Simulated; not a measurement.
# C6H14S: results and run times by method

C6H14S (SMILES CCCC(C)(C)S) has 21 atoms, and is taken here as neutral and with spin multiplicity 3, which need not be its ground state. A run at the PBE0/def2-SVPD level (259 basis functions) needed 15 s, on 4 threads of an AMD EPYC 7R43 (Zen 3). Every run below took under a minute.

Neighbour distances: C–S 1.87 Å, C–C 1.53 to 1.54 Å, S–H 1.36 Å, C–H 1.11 to 1.12 Å. Single point, run with an electronic-structure code. Settings: def2-SVPD (259 functions); unrestricted. PBE0 took 15 s on 4 threads of an AMD EPYC 7R43 (Zen 3). Result: energy −634.37577 hartree.

Another geometry was used too. Neighbour distances: C–S 1.86 Å, C–C 1.52 to 1.53 Å, S–H 1.33 Å, C–H 1.09 Å. Single point, computed with an electronic-structure code. Settings: def2-SVP (172 functions); unrestricted; no search from other starts. r²SCAN-D4 took 3.9 s on 4 threads of an AMD EPYC 7R43 (Zen 3). Result: energy −634.59920 hartree.

The PBE0/def2-SVPD run was launched with `dft run input.yaml --threads 4 --pin off --max-ram 8700MiB --events-out events.jsonl --progress --plain --runs-dir runs`.

Times are wall-clock times, each measured once on a shared host, where other jobs can slow it. The times of the program are those of a development build of December 2026. Unless noted, its times include a search for a lower state from other starts. Results belong to these settings; their convergence is not shown here.
